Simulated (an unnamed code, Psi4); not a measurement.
# Timings for AlH3O: PBE, CCSD(T) and more

AlH3O has 5 atoms, and is taken here with a charge of −1 and with spin multiplicity 2. A run at the CCSD(T)/def2-TZVPD level (110 basis functions) finished in 5.5 s in the unnamed code, on 4 threads of an Arm Neoverse V2, building on an earlier run.

Neighbour distances: Al–O 1.70 Å, Al–H 1.58 Å, O–H 0.96 Å. Single points, computed with the unnamed code. Settings: def2-TZVPD (110 functions); unrestricted. Each run used 4 threads of an Arm Neoverse V2.

| Method | Energy (hartree) | Correlation energy (hartree) | Wall time | Notes |
| --- | --- | --- | --- | --- |
| PBE-D4 | −319.29642 | – | 1.6 s | no search from other starts; started from an earlier run |
| r²SCAN-D4 | −319.45390 | – | 1.8 s | no search from other starts; started from an earlier run |
| PBE0-D4 | −319.31892 | – | 1.8 s |  |
| CCSD(T) | −318.93963 | −0.37021 | 5.5 s | 6 frozen orbitals; no search from other starts; started from an earlier run |

No ratio to PBE-D4 is drawn for r²SCAN-D4, PBE0-D4 or CCSD(T), because of different settings or a start from an earlier run. The highest filled level lies above zero in at least one run, where the extra charge is then held only by the finite basis.

Another geometry was used too. Neighbour distances: Al–O 1.64 Å, Al–H 1.53 Å, O–H 0.95 Å. Single point, computed with Psi4 1.11. Settings: DZP (55 functions); unrestricted; fitted SCF; Cartesian functions; MP2 (6 frozen orbitals). Result: energy −318.75801 hartree, correlation energy −0.25674 hartree.

The highest filled level lies above zero in at least one run, where the extra charge is then held only by the finite basis.

The CCSD(T)/def2-TZVPD run was launched with `dft run in.yaml --threads 4 --pin off --events-out ev --progress --plain --max-ram 3916MiB`.

Each time is the wall time of a single run on a shared host, where other jobs can slow it. The times of the unnamed code are those of a development build of December 2026. Unless noted, its times include a search for a lower state from other starts. Results belong to these settings; their convergence is not shown here.
